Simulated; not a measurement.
# Timings for C3H4ClN3: r²SCAN, CCSD(T) and more

C3H4ClN3 (SMILES Cc1nn[nH]c1Cl) has 11 atoms, and is taken here as neutral and with spin multiplicity 1. A run at the CCSD(T)/def2-SVP level (122 basis functions) finished in 42 s, on 2 threads of an Intel Xeon at 2.5 GHz (Skylake/Cascade Lake). Every run below took under a minute.

Neighbour distances include: C–Cl 1.70 Å, N–N 1.29 to 1.33 Å, C–N 1.35 to 1.36 Å, C–C 1.38 to 1.48 Å. Single points, run with an electronic-structure code. Each one ran with 2 threads of an Intel Xeon at 2.5 GHz (Skylake/Cascade Lake).
- MP2 (def2-TZVPP, 284 functions; 11 frozen orbitals): 28 s; energy −740.11994 hartree, correlation energy −1.28168 hartree
- CCSD(T) (def2-SVP, 122 functions; 11 frozen orbitals): 42 s; energy −739.46173 hartree, correlation energy −1.10395 hartree

No ratio is drawn from the two times, since the runs differ in settings.

Another geometry was used too. Neighbour distances include: C–Cl 1.70 Å, N–N 1.28 to 1.33 Å, C–N 1.35 to 1.36 Å, C–C 1.38 to 1.48 Å. Single point, computed with an electronic-structure code. Settings: def2-SVP (122 functions); no search from other starts. r²SCAN-D4 took 4.8 s on 2 threads of an Intel Xeon at 2.5 GHz (Skylake/Cascade Lake). Result: energy −740.60610 hartree, HOMO–LUMO gap 5.21 eV.

The CCSD(T)/def2-SVP run was launched with `dft run input.yaml --threads 2 --pin off --max-ram 5220MiB --events-out events.jsonl --progress --plain --runs-dir runs`.

Each time is the wall time of a single run on a shared host, where other jobs can slow it. The program was a development build of December 2026, and later builds may differ in speed. Unless noted, its times include a search for a lower state from other starts. Results belong to these settings; their convergence is not shown here.
